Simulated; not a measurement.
# What HF and r²SCAN cost for CH3BrFIn

CH3BrFIn has 7 atoms, and is taken here as neutral and with spin multiplicity 1. A run at the r²SCAN-D4/def2-SVP level (101 basis functions) finished in 1.6 s, on 2 threads of an Intel Xeon at 2.7 GHz.

Neighbour distances: In–Br 2.61 Å, C–F 1.39 Å, C–H 1.09 Å. No bond of normal length joins CH3F and InBr, which come within 2.84 Å. Single points, run with an electronic-structure code. Hardware for each run: 2 threads of an Intel Xeon at 2.7 GHz.
- r²SCAN-D4 (def2-SVP, 101 functions; no search from other starts; core potential): 1.6 s; energy −2903.69019 hartree
- HF (STO-3G, 58 functions): 0.69 s; energy −8364.76230 hartree

No cost ratio is given, since the runs differ in settings.

The r²SCAN-D4/def2-SVP run was launched with `dft run input.yaml --threads 2 --pin off --max-ram 4350MiB --events-out events.jsonl --progress --plain --runs-dir runs`.

Times are wall-clock times, each measured once on a host shared with other jobs, which makes it rough. The program was a development build of December 2026, and later builds may differ in speed. Unless noted, its times include a search for a lower state from other starts. The results hold for the settings shown, and need not be converged.
